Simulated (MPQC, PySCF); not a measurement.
# The cost of calculations on P2H2

P2H2 has 4 atoms, and is taken here with a charge of −1 and with spin multiplicity 2. A run at the CCSD(T)/ma-def2-TZVP level (94 basis functions) took 57 s in PySCF, on 1 thread of an Arm Neoverse V1. Every run below took under a minute.

Neighbour distances: P–P 2.04 Å, P–H 1.43 Å. Single points, computed with PySCF 2.14.0 (with in-house routines). Settings: ma-def2-TZVP (94 functions); unrestricted. Hardware for each run: 1 thread of an Arm Neoverse V1.

| Method | Energy (hartree) | Correlation energy (hartree) | Wall time | Notes |
| --- | --- | --- | --- | --- |
| HF | −682.64979 | – | 0.44 s | density fitting |
| B3LYP-D3(BJ) | −683.98028 | – | 1.8 s | density fitting |
| MP2 | −682.94172 | −0.29191 | 2.2 s | 10 frozen orbitals |
| CCSD(T) | −682.99504 | −0.34523 | 57 s | 10 frozen orbitals |

No ratio to HF is drawn for B3LYP-D3(BJ), MP2 or CCSD(T), because of different settings or a very short run. The highest filled level lies above zero in at least one run, where the extra charge is then held only by the finite basis. MP2 gives 85 % of the correlation energy of CCSD(T).

Another geometry was used too. Neighbour distances: P–P 2.02 Å, P–H 1.40 Å. Single points, run with MPQC 2.3.1. Settings: 6-31++G** (56 functions); unrestricted; started from an earlier run. Each run used 1 thread of an Arm Neoverse N1.

| Method | Energy (hartree) | Wall time |
| --- | --- | --- |
| SVWN5 | −681.33867 | 27 s |
| HF | −682.59458 | 8.4 s |

No cost ratio is given, since the runs differ in settings.

Times are wall-clock times, each measured once on a shared host, where other jobs can slow it. Results belong to these settings; their convergence is not shown here.
